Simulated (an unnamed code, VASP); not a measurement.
# PdS2: results and run times by method

The system is a sheet of composition PdS2.

Cell: 3 atoms, edges of 3.553, 3.553 and 29.599 Å, angles of 90°, 90° and 120°. Single points with forces, stress, bands on a path, DOS, Bader charges, populations and fields on a grid, computed with the unnamed code. Settings: a 12×12×1 k mesh; no spin polarisation. Each one ran with 1 thread of an Intel Xeon Platinum 8488C (Sapphire Rapids).

| Method | Basis | Gap (eV) | Largest force (eV/Å) | Wall time |
| --- | --- | --- | --- | --- |
| PBE | PAW, 420 eV | 1.25 | 0.002 | 55 s |
| r²SCAN | PAW, 500 eV | 1.41 | 0.079 | 94 s |

No ratio is drawn from the two times, since the runs differ in settings.

Another structure of this composition: 3 atoms, edges of 3.552, 3.552 and 29.561 Å, angles of 90°, 90° and 120°. Single point with forces and stress, run with VASP 6.6.1. Settings: plane waves to 400 eV with PAW (Pd, S); a 6×6×1 k mesh; no spin polarisation. HSE06 result: gap 2.05 eV, largest force 0.402 eV/Å.

Each step of the HSE06 run was launched with `mpirun -np 1 vasp_std > vasp.out`.

Each time is the wall time of a single run on a host shared with other jobs, which makes it rough. The times of the unnamed code are those of a development build of December 2026. Gaps are read on the k mesh, which can miss the band edges. Results belong to these settings; their convergence is not shown here.
